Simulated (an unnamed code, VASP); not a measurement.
# Ga7AlAs8: results and run times by method

The system is a periodic cell of composition Ga7AlAs8. A run at the HSE06 level (64 atoms, 1×1×1 shifted k mesh) took 38 s in the unnamed code, on one NVIDIA GB200 GPU and 8 threads of an Arm Neoverse V2.

Cell: 64 atoms, edges of 11.323 Å, angles of 90°, 22.68 Å³ per atom. Single point with forces, populations and analysis of states, run with the unnamed code. Settings: plane waves to 420 eV with PAW; a 1×1×1 shifted k mesh; no spin polarisation; symmetry off. HSE06 took 38 s on one NVIDIA GB200 GPU and 8 threads of an Arm Neoverse V2. Result: gap 2.27 eV, largest force 0.078 eV/Å.

The cell is the same as above. Single point with forces and stress, computed with VASP 6.6.1. Settings: plane waves to 500 eV with PAW (Al, As, Ga_d); a 1×1×1 shifted k mesh; no spin polarisation; symmetry off. PBEsol result: gap 1.37 eV, pressure 0.2 GPa, largest force 0.022 eV/Å.

The HSE06 run was launched with `dft run in.yaml --threads 8 --pin off --max-ram 118750MiB --runs-dir r --events-out ev --progress --plain --backend cuda --devices 0, --max-vram 170GiB`.

Each time is the wall time of a single run on a shared host, where other jobs can slow it. Other jobs may have used the GPU too. The unnamed code was a development build of December 2026, and later builds may differ in speed. Gaps are read on the k mesh, which can miss the band edges. The results hold for the settings shown, and need not be converged.
